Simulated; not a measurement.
# The cost of calculations on ZrNH4O2F

ZrNH4O2F (SMILES [NH2][Zr]([OH])([OH])[F]) has 9 atoms, and is taken here as neutral and with spin multiplicity 1. A run at the CCSD(T)/def2-TZVPP level (236 basis functions) needed 2.8 min, on 4 threads of an Intel Xeon Platinum 8259CL (Cascade Lake).

Neighbour distances include: Zr–F 1.93 Å, Zr–O 1.92 Å, Zr–N 2.03 Å, O–H 0.95 Å. Single points, run with an electronic-structure code. Settings: core potential. Each run used 4 threads of an Intel Xeon Platinum 8259CL (Cascade Lake).

| Method | Basis | Energy (hartree) | Correlation energy (hartree) | HOMO–LUMO gap (eV) | Dipole (D) | Wall time | Notes |
| --- | --- | --- | --- | --- | --- | --- | --- |
| LDA | def2-TZVPP (236 functions) | −352.63982 | – | 4.98 | – | 1.4 s |  |
| revPBE-D4 | def2-TZVPP (236 functions) | −354.86791 | – | 4.92 | – | 1.9 s |  |
| B97M-V | def2-TZVPP (236 functions) | −354.83162 | – | 5.38 | – | 7.5 s |  |
| r²SCAN-D4 | def2-TZVPP (236 functions) | −354.79931 | – | 5.55 | 2.62 | 4.2 s | also forces |
| HSE06-D4 | def2-TZVPP (236 functions) | −354.56922 | – | 6.31 | – | 3.9 s |  |
| LC-ωPBE | def2-TZVPP (236 functions) | −354.75880 | – | 11.44 | – | 3.7 s |  |
| PBE0-D4 | def2-TZVPP (236 functions) | −354.58439 | – | 7.04 | – | 2.8 s |  |
| PBE-QIDH | def2-TZVPP (236 functions) | −354.48456 | – | – | – | 6.5 s | 4 frozen orbitals |
| MP2 | def2-QZVPP (429 functions) | −354.34106 | −1.43709 | – | – | 17 s | 4 frozen orbitals |
| RPA@PBE | def2-TZVPP (236 functions) | −354.76675 | −1.96410 | – | – | 8.5 s | 4 frozen orbitals |
| CCSD(T) | def2-TZVPP (236 functions) | −354.24199 | −1.35719 | – | – | 2.8 min | 4 frozen orbitals |

On like hardware and at like settings, PBE-QIDH/def2-TZVPP took about 4.7 times as long as LDA/def2-TZVPP, RPA@PBE/def2-TZVPP about 6.1 times and CCSD(T)/def2-TZVPP about 120 times. No ratio to LDA/def2-TZVPP is drawn for r²SCAN-D4/def2-TZVPP or MP2/def2-QZVPP, since the runs differ in settings.

The CCSD(T)/def2-TZVPP run was launched with `dft run in.yaml --threads 4 --pin off --events-out ev --progress --plain --max-ram 10444MiB`.

Times are wall-clock times, each measured once on a shared host, where other jobs can slow it. The times of the program are those of a development build of December 2026. Unless noted, its times include a search for a lower state from other starts. The results hold for the settings shown, and need not be converged.
